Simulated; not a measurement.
# NaH2Te: results and run times by method

NaH2Te (SMILES [Na+].[TeH2]) has 4 atoms, and is taken here with a charge of +1 and with spin multiplicity 1. A run at the CCSD(T)/def2-TZVPPD level (128 basis functions) took 17 s, on 2 threads of an Arm Neoverse V2.

Neighbour distances: Te–H 1.66 Å. No bond of normal length joins Na and H2Te, which come within 3.87 Å. Single points, run with an electronic-structure code. Settings: def2-TZVPPD (128 functions); core potential. Each run used 2 threads of an Arm Neoverse V2.

| Method | Energy (hartree) | Correlation energy (hartree) | HOMO–LUMO gap (eV) | Wall time | Notes |
| --- | --- | --- | --- | --- | --- |
| PBE-D4 | −431.18771 | – | – | 1.4 s |  |
| r²SCAN-D4 | −431.38923 | – | – | 2.6 s |  |
| B3LYP-D4 | −431.42429 | – | – | 1.9 s |  |
| PBE0-D4 | −431.22332 | – | 4.69 | 1.8 s |  |
| ωB97M-V | −431.26075 | – | – | 7.0 s |  |
| CCSD(T) | −430.48730 | −0.64548 | – | 17 s | 5 frozen orbitals |

At the same numerical settings on the same kind of machine, r²SCAN-D4 took about 1.9 times as long as PBE-D4, ωB97M-V about 5.2 times and CCSD(T) about 12 times.

The CCSD(T) run was launched with `dft run in.yaml --threads 2 --pin off --events-out ev --progress --plain --max-ram 5222MiB`.

Each time is the wall time of a single run on a shared host, where other jobs can slow it. The program was a development build of December 2026, and later builds may differ in speed. Unless noted, its times include a search for a lower state from other starts. The results hold for the settings shown, and need not be converged.
